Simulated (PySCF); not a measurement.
# How long does B3LYP take for C9H10N4O2?

C9H10N4O2 (SMILES Cc1nc2c(=O)[nH]c(=O)nc-2n(C)c1C) has 25 atoms, and is taken here as neutral and with spin multiplicity 1. An NMR calculation at the B3LYP/pcSseg-1 level (305 basis functions) needed 4.8 min in PySCF, on 1 thread of an AMD EPYC 9R14 (Zen 4). Every run below took under ten minutes.

Neighbour distances include: C–O 1.21 Å, C–N 1.30 to 1.45 Å, C–C 1.39 to 1.50 Å, N–H 1.01 Å. NMR calculations, run with PySCF 2.14.0 (with in-house routines). Settings: pcSseg-1 (305 functions); density fitting. Hardware for each run: 1 thread of an AMD EPYC 9R14 (Zen 4).

| Method | Mean C shielding (ppm) | Mean H shielding (ppm) | HOMO–LUMO gap (eV) | Wall time |
| --- | --- | --- | --- | --- |
| PBE | 76.7 | 28.19 | 2.17 | 6.7 min |
| B3LYP | 73.3 | 28.32 | 3.59 | 4.8 min |
| PBE0 | 79.1 | 28.19 | 3.94 | 5.9 min |

No ratio to PBE is drawn for B3LYP or PBE0, because of possibly different loads on the hosts. A busy host probably lengthened the runs of PBE, B3LYP and PBE0.

Times are wall-clock times, each measured once on a shared host, where other jobs can slow it. The results hold for the settings shown, and need not be converged.
